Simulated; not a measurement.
Timings for TiH: PBE, full CI and more

TiH has 2 atoms, and is taken here as neutral and with spin multiplicity 6, which need not be its ground state. A run at the full CI/def2-TZVP level (51 basis functions) needed 40 s, on 1 thread of an Intel Xeon 6975P-C (Granite Rapids). Every run below took under a minute.

Neighbour distances: Ti–H 1.75 Å. Single points, computed with an electronic-structure code.

Method    Basis                      Energy (hartree)  Correlation energy (hartree)  Wall time  Hardware                                            Notes
LDA       def2-TZVP (51 functions)   −847.75282        –                             2.5 s      1 thread, Intel Xeon 6975P-C (Granite Rapids)       unrestricted
PBE       def2-TZVP (51 functions)   −849.59411        –                             3.5 s      1 thread, Intel Xeon 6975P-C (Granite Rapids)       unrestricted
B97M-V    def2-TZVP (51 functions)   −849.60983        –                             13 s       1 thread, Intel Xeon 6975P-C (Granite Rapids)       unrestricted
r²SCAN    def2-TZVP (51 functions)   −849.79621        –                             11 s       1 thread, Intel Xeon 6975P-C (Granite Rapids)       unrestricted
HF        def2-TZVP (51 functions)   −848.84072        –                             0.99 s     1 thread, Intel Xeon 6975P-C (Granite Rapids)       unrestricted
B3LYP     def2-TZVP (51 functions)   −849.83510        –                             1.4 s      1 thread, Intel Xeon 6975P-C (Granite Rapids)       unrestricted
PBE0      def2-TZVP (51 functions)   −849.62321        –                             1.5 s      1 thread, Intel Xeon 6975P-C (Granite Rapids)       unrestricted
ωB97M-V   def2-TZVP (51 functions)   −849.74825        –                             6.5 s      1 thread, Intel Xeon 6975P-C (Granite Rapids)       unrestricted
B2PLYP    def2-TZVP (51 functions)   −849.55407        –                             2.1 s      1 thread, Intel Xeon 6975P-C (Granite Rapids)       9 frozen orbitals; unrestricted
RPA@PBE   def2-TZVP (51 functions)   −848.95151        −0.13744                      6.0 s      1 thread, Intel Xeon 6975P-C (Granite Rapids)       9 frozen orbitals; unrestricted
CCSD(T)   def2-TZVP (51 functions)   −848.88310        −0.04238                      6.5 s      1 thread, Intel Xeon 6975P-C (Granite Rapids)       9 frozen orbitals; unrestricted
CCSD(T)   def2-TZVPP (78 functions)  −848.89519        −0.04996                      35 s       1 thread, Arm Neoverse V2                           9 frozen orbitals; unrestricted; also forces
CCSD(T)   def2-TZVPP (78 functions)  −848.89519        −0.04996                      8.5 s      1 × NVIDIA H100 + 2 threads, AMD EPYC 7R13 (Zen 3)  9 frozen orbitals; unrestricted
CCSDT(Q)  def2-TZVP (51 functions)   −848.88351        −0.04279                      11 s       1 thread, Intel Xeon 6975P-C (Granite Rapids)       9 frozen orbitals; unrestricted
full CI   def2-TZVP (51 functions)   −848.88108        –                             40 s       1 thread, Intel Xeon 6975P-C (Granite Rapids)       9 frozen orbitals; restricted open-shell

No ratio to PBE/def2-TZVP is drawn for the higher levels, because of different hardware or settings or searches for a lower state. CCSDT(Q)/def2-TZVP lies 0.41 millihartree below CCSD(T)/def2-TZVP.

The full CI/def2-TZVP run was launched with:
    dft run in.yaml --threads 1 --pin off --events-out ev --progress --plain --max-ram 2393MiB

Each time is the wall time of a single run on a shared host, where other jobs can slow it. Other jobs may have used the GPU too. The times of the program are those of a development build of December 2026. Unless noted, its times include a search for a lower state from other starts. Results belong to these settings; their convergence is not shown here.
